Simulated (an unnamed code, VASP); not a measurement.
# The cost of calculations on Sb2O

The system is a crystal of composition Sb2O. A run at the r²SCAN level (6 atoms, 6×6×12 k mesh) needed 11 min in VASP, with 1 MPI rank on an Intel Xeon.

Starting cell: 6 atoms, space group P4_2/mnm, edges of 6.291, 6.291 and 3.844 Å, angles of 90°, 25.36 Å³ per atom. Relaxation of cell and atoms, computed with the unnamed code. Settings: plane waves to 420 eV with PAW; a 4×4×4 k mesh; no spin polarisation; PBE. Result: relaxed volume 22.03 Å³/atom, no gap.

Another cell: 6 atoms, space group P4_2/mnm, edges of 6.562, 6.562 and 3.120 Å, angles of 90°, 22.39 Å³ per atom. Single point with forces, stress and fields on a grid, computed with VASP 6.6.1. Settings: plane waves to 660 eV with PAW (O, Sb); a 6×6×12 k mesh; no spin polarisation. r²SCAN took 11 min with 1 MPI rank on an Intel Xeon. Result: no gap, pressure −2.1 GPa, largest force 0.413 eV/Å.

The time of r²SCAN includes a first step with PBE, which took 3.2 min.

Each step of the r²SCAN run was launched with `mpirun -np 1 vasp_std > vasp.out`.

Each time is the wall time of a single run on a shared host, where other jobs can slow it. The results hold for the settings shown, and need not be converged.
